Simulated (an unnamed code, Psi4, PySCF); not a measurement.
How long does CCSD(T) take for BSiNH8?

BSiNH8 (SMILES [BH3-][NH2+][SiH3]) has 11 atoms, and is taken here as neutral and with spin multiplicity 1. A run at the CCSD(T)/def2-TZVPP level (216 basis functions) needed 25 s in the unnamed code, on 4 threads of an Arm Neoverse V2.

Neighbour distances include: Si–N 1.80 Å, B–N 1.65 Å, Si–H 1.47 to 1.49 Å, N–H 1.02 Å. Single points, run with the unnamed code. Hardware for each run: 4 threads of an Arm Neoverse V2.

Method      Basis                       Energy (hartree)  Correlation energy (hartree)  HOMO–LUMO gap (eV)  Dipole (D)  Wall time  Notes
LDA         def2-TZVPP (216 functions)  −371.98193        –                             4.92                –           0.70 s
BLYP-D4     def2-TZVPP (216 functions)  −373.91428        –                             5.10                –           1.1 s
B97M-V      def2-TZVPP (216 functions)  −373.88057        –                             5.63                –           4.5 s
r²SCAN-D4   def2-TZVPP (216 functions)  −373.87507        –                             5.87                4.74        2.3 s      also forces
HSE06-D4    def2-TZVPP (216 functions)  −373.71570        –                             6.50                –           1.4 s
PBE0-D4     def2-TZVPP (216 functions)  −373.72865        –                             7.27                –           1.2 s
r²SCANh-D4  def2-TZVPP (216 functions)  −373.87141        –                             6.64                –           2.1 s
B2PLYP      def2-TZVPP (216 functions)  −373.75482        –                             –                   –           2.3 s      7 frozen orbitals
MP2         def2-QZVPP (424 functions)  −373.30791        −0.52052                      –                   –           9.0 s      7 frozen orbitals
RPA@PBE     def2-TZVPP (216 functions)  −373.62685        −0.89136                      –                   –           2.4 s      7 frozen orbitals
CCSD(T)     def2-TZVPP (216 functions)  −373.32874        −0.55505                      –                   –           25 s       7 frozen orbitals

With matching settings and hardware, B2PLYP/def2-TZVPP took about 2.0 times as long as BLYP-D4/def2-TZVPP, RPA@PBE/def2-TZVPP about 2.1 times and CCSD(T)/def2-TZVPP about 21 times. No ratio to BLYP-D4/def2-TZVPP is drawn for r²SCAN-D4/def2-TZVPP or MP2/def2-QZVPP, since the runs differ in settings.

Neighbour distances include: Si–N 1.80 Å, B–N 1.65 Å, Si–H 1.47 to 1.49 Å, N–H 1.02 Å. Single points, run with PySCF 2.14.0. Settings: def2-TZVPP (216 functions). Hardware for each run: 1 thread of an Arm Neoverse V2.

Method     Energy (hartree)  Correlation energy (hartree)  HOMO–LUMO gap (eV)  Dipole (D)  Notes
PBE-D4     −373.67967        –                             5.08                4.68        density fitting with def2-universal-jkfit
r²SCAN-D4  −373.87518        –                             5.87                4.74        density fitting with def2-universal-jkfit
PBE0-D4    −373.72871        –                             7.27                4.76        density fitting with def2-universal-jkfit
B2PLYP     −373.75482        –                             –                   –           7 frozen orbitals
MP2        −373.26226        −0.48857                      –                   –           7 frozen orbitals

No ratio to PBE-D4 is drawn for the higher levels, since the runs differ in settings.

Another geometry was used too. Neighbour distances include: Si–N 1.80 Å, B–N 1.65 Å, Si–H 1.47 to 1.49 Å, N–H 1.01 to 1.02 Å. Single points, run with Psi4 1.11. Settings: density fitting. Each one ran with 2 threads of an AMD EPYC 7R43 (Zen 3).

Method     Basis                       Energy (hartree)  Correlation energy (hartree)  HOMO–LUMO gap (eV)  Dipole (D)  Notes
PBE-D4     def2-TZVPP (216 functions)  −373.68004        –                             5.16                4.49
r²SCAN-D4  def2-TZVPP (216 functions)  −373.87542        –                             5.95                4.55
B3LYP-D4   def2-TZVPP (216 functions)  −374.00437        –                             6.91                4.57
MP2        def2-QZVPP (424 functions)  −373.30792        −0.52092                      –                   –           7 frozen orbitals; density fitting for correlation
CCSD(T)    def2-TZVPP (216 functions)  −373.32925        −0.55593                      –                   –           7 frozen orbitals; density fitting for correlation

No ratio to PBE-D4/def2-TZVPP is drawn for the higher levels, since the runs differ in settings.

The CCSD(T)/def2-TZVPP (unnamed code) run was launched with:
    dft run in.yaml --threads 4 --pin off --events-out ev --progress --plain --max-ram 10444MiB

Times are wall-clock times, each measured once on a shared host, where other jobs can slow it. The times of the unnamed code are those of a development build of December 2026. Unless noted, its times include a search for a lower state from other starts. The results hold for the settings shown, and need not be converged.
